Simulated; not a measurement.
# Timings for C3H5ClN2Si: r²SCAN and PBE0

C3H5ClN2Si (SMILES [SiH3]n1nccc1Cl) has 12 atoms, and is taken here as neutral and with spin multiplicity 3, which need not be its ground state. A run at the PBE0/def2-SVPD level (191 basis functions) took 41 s, on 2 threads of an Arm Neoverse V2. Every run below took under a minute.

Neighbour distances include: C–Cl 1.72 Å, Si–N 1.79 Å, N–N 1.36 Å, C–N 1.32 to 1.37 Å. Single point, computed with an electronic-structure code. Settings: def2-SVPD (191 functions); unrestricted. PBE0 took 41 s on 2 threads of an Arm Neoverse V2. Result: energy −975.43473 hartree.

Another geometry was used too. Neighbour distances include: C–Cl 1.70 Å, Si–N 1.76 Å, N–N 1.34 Å, C–N 1.31 to 1.35 Å. Single point, run with an electronic-structure code. Settings: def2-SVP (131 functions); unrestricted; no search from other starts. r²SCAN-D4 took 9.6 s on 2 threads of an Arm Neoverse V2. Result: energy −975.75968 hartree.

The PBE0/def2-SVPD run was launched with `dft run input.yaml --threads 2 --pin off --max-ram 5220MiB --events-out events.jsonl --progress --plain --runs-dir runs`.

Each time is the wall time of a single run on a shared host, where other jobs can slow it. The program was a development build of December 2026, and later builds may differ in speed. Unless noted, its times include a search for a lower state from other starts. The results hold for the settings shown, and need not be converged.
